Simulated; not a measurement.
Au3Al: results and run times by method

The system is a crystal of composition Au3Al. A relaxation of cell and atoms at the r²SCAN level (4 atoms, 6×6×4 k mesh) finished in 47 s, on 1 thread of an Arm Neoverse V2. Every run below took under a minute.

Starting cell: 4 atoms, space group P6/mmm, edges of 4.219, 4.219 and 4.453 Å, angles of 90°, 90° and 120°, 17.16 Å³ per atom. Relaxations of cell and atoms, computed with an electronic-structure code. Settings: a 6×6×4 k mesh; no spin polarisation. Each run used 1 thread of an Arm Neoverse V2.

Method  Basis        Relaxed volume (Å³/atom)  Gap (eV)  Wall time
PBE     PAW, 420 eV  23.70                     none      27 s
r²SCAN  PAW, 500 eV  23.02                     none      47 s

No cost ratio is given, since the runs differ in settings.

The r²SCAN run was launched with:
    dft run input.yaml --threads 1 --pin off --max-ram 3072MiB --backend cpu --events-out ev --progress --plain --runs-dir out

Each time is the wall time of a single run on a shared host, where other jobs can slow it. The times of the program are those of a development build of December 2026. Results belong to these settings; their convergence is not shown here.
